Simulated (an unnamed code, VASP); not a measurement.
# How long does HSE06 take for Sr8Ti7O24?

The system is a supercell of composition Sr8Ti7O24 with a charge of −4 per cell. A run at the HSE06 level (39 atoms, 1×1×1 shifted k mesh) finished in 11 s in the unnamed code, on one NVIDIA H100 GPU and 4 threads of an AMD EPYC 7R13 (Zen 3).

Cell: 39 atoms, edges of 7.783 Å, angles of 90°, 12.09 Å³ per atom. Single point with forces, populations, fields on a grid and analysis of states, computed with the unnamed code. Settings: plane waves to 420 eV with PAW; a 1×1×1 shifted k mesh; no spin polarisation; symmetry off. HSE06 took 11 s on one NVIDIA H100 GPU and 4 threads of an AMD EPYC 7R13 (Zen 3). Result: gap 4.12 eV, largest force 0.494 eV/Å.

Another structure of this composition: 39 atoms, edges of 7.873 Å, angles of 90°, 12.51 Å³ per atom. Single point with forces, stress and fields on a grid, run with VASP 6.6.1. Settings: plane waves to 520 eV with PAW (O, Sr_sv, Ti_sv); a 1×1×1 shifted k mesh; no spin polarisation; symmetry off. PBE result: largest force 0.066 eV/Å.

The HSE06 run was launched with `dft run in.yaml --threads 4 --pin off --max-ram 58900MiB --runs-dir r --events-out ev --progress --plain --backend cuda --devices 0, --max-vram 37GiB`.

Times are wall-clock times, each measured once on a shared host, where other jobs can slow it. Other jobs may have used the GPU too. The unnamed code was a development build of December 2026, and later builds may differ in speed. Gaps lie between the cell's highest filled and lowest empty level on the k mesh. The 1×1×1 mesh is coarse, and a denser one would cost more. Results belong to these settings; their convergence is not shown here.
